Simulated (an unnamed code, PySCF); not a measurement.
# How long does CCSD(T) take for CO2?

CO2 has 3 atoms, and is taken here with a charge of −1 and with spin multiplicity 2.

Neighbour distances: C–O 1.24 Å. Single points, computed with the unnamed code. Settings: def2-TZVPP (93 functions); unrestricted. Each run used 1 thread of an Arm Neoverse V1.

| Method | Energy (hartree) | Correlation energy (hartree) | Wall time | Notes |
| --- | --- | --- | --- | --- |
| PBE | −188.44954 | – | 1.4 s |  |
| SVWN5 | −187.24458 | – | 0.81 s |  |
| r²SCAN | −188.55100 | – | 3.6 s |  |
| HF | −187.66577 | – | 0.58 s |  |
| B3LYP | −188.64476 | – | 1.7 s |  |
| PBE0-D4 | −188.43771 | – | 1.6 s |  |
| ωB97M-V | −188.59065 | – | 5.4 s |  |
| B2PLYP | −188.51814 | – | 2.7 s | 3 frozen orbitals |
| MP2 | −188.27231 | −0.60654 | 0.93 s | 3 frozen orbitals |
| RPA@PBE | −188.54191 | −0.91771 | 2.1 s | 3 frozen orbitals |
| CCSD(T) | −188.29777 | −0.63200 | 8.1 s | 3 frozen orbitals |

No ratio to PBE is drawn for the higher levels, because of different settings or searches for a lower state. MP2 gives 96 % of the correlation energy of CCSD(T).

Neighbour distances at the start: C–O 1.22 Å. Geometry optimisations, computed with the unnamed code. Settings: def2-TZVPPD (117 functions); unrestricted.

| Method | Energy (hartree) | Correlation energy (hartree) | Wall time | Hardware | Notes |
| --- | --- | --- | --- | --- | --- |
| PBE-D4 | −188.46482 | – | 7.2 s | 2 threads, AMD EPYC 7R43 (Zen 3) |  |
| r²SCAN-D4 | −188.56089 | – | 14 s | 2 threads, AMD EPYC 7R43 (Zen 3) |  |
| B3LYP-D4 | −188.65723 | – | 10 s | 2 threads, AMD EPYC 7R43 (Zen 3) |  |
| B2PLYP | −188.52945 | – | 35 s | 2 threads, AMD EPYC 7R43 (Zen 3) | 3 frozen orbitals |
| MP2 | −188.28533 | −0.61457 | 55 s | 1 thread, Arm Neoverse N1 | 3 frozen orbitals |

No ratio to PBE-D4 is drawn for the higher levels, because of different hardware or settings or possibly different numbers of steps.

Another geometry was used too. Neighbour distances: C–O 1.16 Å. Single point, computed with the unnamed code. Settings: 6-31G (27 functions); unrestricted. CCSDT (3 frozen orbitals) took 6.0 s on 1 thread of an Arm Neoverse V1. Result: energy −187.67770 hartree, correlation energy −0.31314 hartree.

Another geometry was used too. Neighbour distances: C–O 1.23 Å. Single points, run with PySCF 2.14.0 (with in-house routines). Settings: unrestricted.

| Method | Basis | Energy (hartree) | Correlation energy (hartree) | Notes |
| --- | --- | --- | --- | --- |
| LDA | ma-def2-TZVP (105 functions) | −187.25840 | – | density fitting |
| TPSS-D3(BJ) | ma-def2-TZVP (105 functions) | −188.67820 | – | density fitting |
| HF | jun-cc-pV(T+d)Z (117 functions) | −187.66459 | – | density fitting |
| PBE0-D3(BJ) | ma-def2-TZVP (105 functions) | −188.53817 | – | density fitting; continuum solvent, dichloromethane |
| MP2 | jun-cc-pV(T+d)Z (117 functions) | −188.28299 | −0.61830 | 3 frozen orbitals |
| CCSD(T) | jun-cc-pV(T+d)Z (117 functions) | −188.30894 | −0.64424 | 3 frozen orbitals |

The highest filled level lies above zero in at least one run, where the extra charge is then held only by the finite basis. MP2/jun-cc-pV(T+d)Z gives 96 % of the correlation energy of CCSD(T)/jun-cc-pV(T+d)Z.

The CCSDT/6-31G run was launched with `dft run molecule.yaml --threads 1 --pin off --max-ram 3480MiB --events-out events.jsonl --progress --plain --runs-dir runs`.

Times are wall-clock times, each measured once on a host shared with other jobs, which makes it rough. The times of the unnamed code are those of a development build of December 2026. Unless noted, its times include a search for a lower state from other starts. The results hold for the settings shown, and need not be converged.
